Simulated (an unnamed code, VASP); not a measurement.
# BaPtH6: results and run times by method

The system is a crystal of composition BaPtH6. A relaxation of cell and atoms at the r²SCAN+rVV10 level (8 atoms, 6×6×6 k mesh) finished in 2.4 min in the unnamed code, on 4 threads of an Intel Xeon at 2.5 GHz (Skylake/Cascade Lake).

Starting cell: 8 atoms, space group Amm2, edges of 3.556, 5.805 and 5.805 Å, angles of 59.3°, 90° and 90°, 12.88 Å³ per atom. Relaxation of cell and atoms, run with the unnamed code. Settings: plane waves to 500 eV with PAW; a 6×6×6 k mesh; no spin polarisation. r²SCAN+rVV10 took 2.4 min on 4 threads of an Intel Xeon at 2.5 GHz (Skylake/Cascade Lake). Result: relaxed volume 13.38 Å³/atom, no gap.

The cell is the same as at the start above. Single point with forces, stress and fields on a grid, computed with VASP 6.6.1. Settings: plane waves to 500 eV with PAW (Ba_sv, H, Pt); a 6×6×6 k mesh; no spin polarisation; PBEsol. Result: no gap, pressure 0.5 GPa, largest force 0.188 eV/Å.

The r²SCAN+rVV10 run was launched with `dft run input.yaml --threads 4 --pin off --max-ram 4608MiB --backend cpu --events-out ev --progress --plain --runs-dir out`.

Each time is the wall time of a single run on a shared host, where other jobs can slow it. The times of the unnamed code are those of a development build of December 2026. The results hold for the settings shown, and need not be converged.
